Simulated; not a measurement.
# Timings for Ag4SbCl: PBE and r²SCAN

The system is a crystal of composition Ag4SbCl. A run at the r²SCAN level (6 atoms, 6×6×6 k mesh) needed 29 s, on 1 thread of an Intel Xeon Platinum 8259CL (Cascade Lake). Every run below took under a minute.

Starting cell: 6 atoms, space group R-3m, edges of 7.884 Å, angles of 33.5°, 22.21 Å³ per atom. Relaxation of cell and atoms, computed with an electronic-structure code. Settings: plane waves to 420 eV with PAW; a 3×3×3 k mesh; no spin polarisation. PBE took 29 s on 1 thread of an Intel Xeon Platinum 8259CL (Cascade Lake). Result: relaxed volume 24.34 Å³/atom, gap 0.12 eV.

Another cell: 6 atoms, space group R-3m, edges of 6.766 Å, angles of 43.2°, 21.94 Å³ per atom. Single point with forces and stress, computed with an electronic-structure code. Settings: plane waves to 500 eV with PAW; a 6×6×6 k mesh; no spin polarisation. r²SCAN took 29 s on 1 thread of an Intel Xeon Platinum 8259CL (Cascade Lake). Result: no gap, pressure −1.7 GPa, largest force 0.032 eV/Å.

The r²SCAN run was launched with `dft run input.yaml --threads 1 --pin off --max-ram 2560MiB --backend cpu --events-out ev --progress --plain --runs-dir out`.

Times are wall-clock times, each measured once on a host shared with other jobs, which makes it rough. The times of the program are those of a development build of December 2026. Gaps are read on the k mesh, which can miss the band edges. Results belong to these settings; their convergence is not shown here.
